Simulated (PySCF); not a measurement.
# C2H9ClGeN2 at 2 levels of theory: results, times and hardware

C2H9ClGeN2 (SMILES C[N](C)[GeH]([NH2])[Cl]) has 15 atoms, and is taken here as neutral and with spin multiplicity 1. A TDDFT calculation at the PBE0/def2-SVPD level (217 basis functions) took 30 s in PySCF, on 1 thread of an Arm Neoverse V2. Every run below took under a minute.

Neighbour distances include: Ge–Cl 2.12 Å, Ge–N 1.81 to 1.82 Å, C–N 1.45 Å, Ge–H 1.52 Å. TDDFT calculations with polarisability, computed with PySCF 2.14.0 (with in-house routines). Settings: def2-SVPD (217 functions); density fitting. Each run used 1 thread of an Arm Neoverse V2.

| Method | Lowest singlet excitation (eV) | HOMO–LUMO gap (eV) | Wall time | Notes |
| --- | --- | --- | --- | --- |
| PW91 | 4.71 | 4.54 | 30 s | 6 singlets; continuum solvent, water |
| PBE0 | 5.85 | 6.87 | 30 s | 6 singlets and 2 triplets |

No cost ratio is given, since the runs differ in settings.

Each time is the wall time of a single run on a host shared with other jobs, which makes it rough. The results hold for the settings shown, and need not be converged.
